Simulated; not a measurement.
# What r²SCAN and CCSD(T) cost for C6H7BO

C6H7BO (SMILES C=CB1C=CC(O)=C1) has 15 atoms, and is taken here as neutral and with spin multiplicity 1. A run at the CCSD(T)/def2-SVP level (147 basis functions) took 1.8 min, on 2 threads of an Intel Xeon at 2.5 GHz (Skylake/Cascade Lake). Every run below took under five minutes.

Neighbour distances include: C–O 1.34 Å, C–C 1.35 to 1.50 Å, B–C 1.55 to 1.61 Å, O–H 0.97 Å. Single points, run with an electronic-structure code. Each run used 2 threads of an Intel Xeon at 2.5 GHz (Skylake/Cascade Lake).

| Method | Basis | Energy (hartree) | Correlation energy (hartree) | Wall time | Notes |
| --- | --- | --- | --- | --- | --- |
| MP2 | def2-TZVPP (346 functions) | −332.17138 | −1.26806 | 40 s | 8 frozen orbitals |
| CCSD(T) | def2-SVP (147 functions) | −331.67045 | −1.13941 | 1.8 min | 8 frozen orbitals |

No cost ratio is given, since the runs differ in settings.

Another geometry was used too. Neighbour distances include: C–O 1.35 Å, C–C 1.33 to 1.49 Å, B–C 1.54 to 1.60 Å, O–H 0.97 Å. Single point, computed with an electronic-structure code. Settings: def2-SVP (147 functions); no search from other starts. r²SCAN-D4 took 5.1 s on 2 threads of an Intel Xeon at 2.5 GHz (Skylake/Cascade Lake). Result: energy −332.42014 hartree, HOMO–LUMO gap 1.92 eV.

The CCSD(T)/def2-SVP run was launched with `dft run input.yaml --threads 2 --pin off --max-ram 5220MiB --events-out events.jsonl --progress --plain --runs-dir runs`.

Times are wall-clock times, each measured once on a host shared with other jobs, which makes it rough. The times of the program are those of a development build of December 2026. Unless noted, its times include a search for a lower state from other starts. The results hold for the settings shown, and need not be converged.
